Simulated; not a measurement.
# C5H8O2 at 8 levels of theory: results, times and hardware

C5H8O2 has 15 atoms, and is taken here with a charge of +1 and with spin multiplicity 2. A run at the CCSD(T)/def2-TZVPP level (329 basis functions) needed 1.9 min, on one NVIDIA H100 GPU and 2 threads of an AMD EPYC 7R13 (Zen 3).

Neighbour distances: C–O 1.19 to 1.45 Å, C–C 1.52 to 1.54 Å, C–H 1.09 Å. Single points, computed with an electronic-structure code. Settings: unrestricted. Each one ran with one NVIDIA H100 GPU and 2 threads of an AMD EPYC 7R13 (Zen 3).

| Method | Basis | Energy (hartree) | Correlation energy (hartree) | Wall time | Notes |
| --- | --- | --- | --- | --- | --- |
| PBE-D4 | def2-TZVPP (329 functions) | −345.16527 | – | 18 s |  |
| r²SCAN-D4 | def2-TZVPP (329 functions) | −345.37962 | – | 16 s |  |
| B3LYP-D4 | def2-TZVPP (329 functions) | −345.57842 | – | 14 s |  |
| PBE0-D4 | def2-TZVPP (329 functions) | −345.17344 | – | 15 s |  |
| ωB97M-V | def2-TZVPP (329 functions) | −345.41903 | – | 23 s |  |
| B2PLYP | def2-TZVPP (329 functions) | −345.27486 | – | 19 s | 7 frozen orbitals |
| MP2 | def2-QZVPP (639 functions) | −344.84956 | −1.31531 | 24 s | 7 frozen orbitals |
| CCSD(T) | def2-TZVPP (329 functions) | −344.86549 | −1.34662 | 1.9 min | 7 frozen orbitals |

No ratio to PBE-D4/def2-TZVPP is drawn for the higher levels, because of different settings or searches for a lower state. A busy host probably lengthened these runs.

The CCSD(T)/def2-TZVPP run was launched with `dft run in.yaml --threads 2 --pin off --events-out ev --progress --plain --max-ram 32768MiB --backend cuda --devices 0, --max-vram 18GiB`.

Each time is the wall time of a single run on a host shared with other jobs, which makes it rough. Other jobs may have used the GPU too. The times of the program are those of a development build of December 2026. Unless noted, its times include a search for a lower state from other starts. The results hold for the settings shown, and need not be converged.
